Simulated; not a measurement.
# CaMn2Bi2: results and run times by method

The system is a crystal of composition CaMn2Bi2. A relaxation of cell and atoms at the r²SCAN level (10 atoms, 6×10×6 k mesh) needed 6.9 min, on 16 threads of an Intel Xeon 6975P-C (Granite Rapids).

Starting cell: 10 atoms, space group P2_1/m, edges of 7.212, 4.060 and 7.260 Å, angles of 90°, 94.8° and 90°, 21.18 Å³ per atom. Relaxations of cell and atoms, computed with an electronic-structure code. Further output: populations. Settings: a 6×10×6 k mesh; spin-polarised.
- PBE+U (plane waves to 420 eV with PAW; U = 2 eV on Mn): 16 min on 16 threads of an Arm Neoverse V1; relaxed volume 27.34 Å³/atom, gap 0.08 eV
- r²SCAN (plane waves to 500 eV with PAW): 6.9 min on 16 threads of an Intel Xeon 6975P-C (Granite Rapids); relaxed volume 26.48 Å³/atom, gap 0.18 eV

No cost ratio is given, since the runs differ in hardware and settings.

The r²SCAN run was launched with `dft run input.yaml --threads 16 --pin off --max-ram 16384MiB --backend cpu --events-out ev --progress --plain --runs-dir out`.

Each time is the wall time of a single run on a host shared with other jobs, which makes it rough. The times of the program are those of a development build of December 2026. With spin, its times can include a search for a lower state. Gaps are read on the k mesh, which can miss the band edges. Some runs may not have reached the lowest state. The results hold for the settings shown, and need not be converged.
